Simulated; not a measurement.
# What PBE and CCSD(T) cost for Hg2Te2

Hg2Te2 has 4 atoms, and is taken here with a charge of +1 and with spin multiplicity 2. A run at the CCSD(T)/def2-SVP level (116 basis functions) finished in 3.4 min, on 4 threads of an Arm Neoverse V1, building on an earlier run.

Neighbour distances: Hg–Hg 2.98 Å, Hg–Te 2.79 Å. Single points, run with an electronic-structure code. Settings: unrestricted; no search from other starts; core potential. Each one ran with 4 threads of an Arm Neoverse V1.

| Method | Basis | Energy (hartree) | Correlation energy (hartree) | Wall time | Notes |
| --- | --- | --- | --- | --- | --- |
| PBE-D4 | def2-TZVP (186 functions) | −842.90702 | – | 5.5 s | started from an earlier run |
| r²SCAN-D4 | def2-TZVP (186 functions) | −843.17720 | – | 14 s | started from an earlier run |
| PBE0-D4 | def2-TZVP (186 functions) | −842.84818 | – | 32 s |  |
| CCSD(T) | def2-SVP (116 functions) | −839.76295 | −0.94062 | 3.4 min | 8 frozen orbitals; started from an earlier run |

No ratio to PBE-D4/def2-TZVP is drawn for r²SCAN-D4/def2-TZVP, PBE0-D4/def2-TZVP or CCSD(T)/def2-SVP, because of different settings or a start from an earlier run. ⟨S²⟩ of the unrestricted determinant reaches 1.04, against 0.75 for a pure spin state.

The CCSD(T)/def2-SVP run was launched with `dft run in.yaml --threads 4 --pin off --events-out ev --progress --plain --max-ram 4787MiB`.

Each time is the wall time of a single run on a shared host, where other jobs can slow it. The program was a development build of December 2026, and later builds may differ in speed. The results hold for the settings shown, and need not be converged.
